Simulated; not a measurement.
# The cost of calculations on Al7BN8

The system is a crystal of composition Al7BN8. A relaxation of cell and atoms at the r²SCAN level (16 atoms, 4×4×5 k mesh) needed 68 s, on 8 threads of an Intel Xeon at 2.5 GHz (Skylake/Cascade Lake). Every run below took under five minutes.

Starting cell: 16 atoms, space group P3m1, edges of 6.120, 6.120 and 4.920 Å, angles of 90°, 90° and 120°, 9.97 Å³ per atom. Relaxations of cell and atoms, run with an electronic-structure code. Settings: a 4×4×5 k mesh; no spin polarisation.

| Method | Basis | Relaxed volume (Å³/atom) | Gap (eV) | Wall time | Hardware |
| --- | --- | --- | --- | --- | --- |
| LDA | PAW, 420 eV | 9.60 | 3.85 | 6.8 s | 8 threads, AMD EPYC 9R45 (Zen 5) |
| PBE | PAW, 420 eV | 10.01 | 3.82 | 11 s | 8 threads, AMD EPYC 7R13 (Zen 3) |
| r²SCAN | PAW, 500 eV | 9.80 | 4.50 | 68 s | 8 threads, Intel Xeon at 2.5 GHz (Skylake/Cascade Lake) |

No ratio to PBE is drawn for r²SCAN, since the runs differ in hardware and settings.

The r²SCAN run was launched with `dft run input.yaml --threads 8 --pin off --max-ram 20480MiB --backend cpu --events-out ev --progress --plain --runs-dir out`.

Each time is the wall time of a single run on a shared host, where other jobs can slow it. The times of the program are those of a development build of December 2026. Gaps are read on the k mesh, which can miss the band edges. The results hold for the settings shown, and need not be converged.
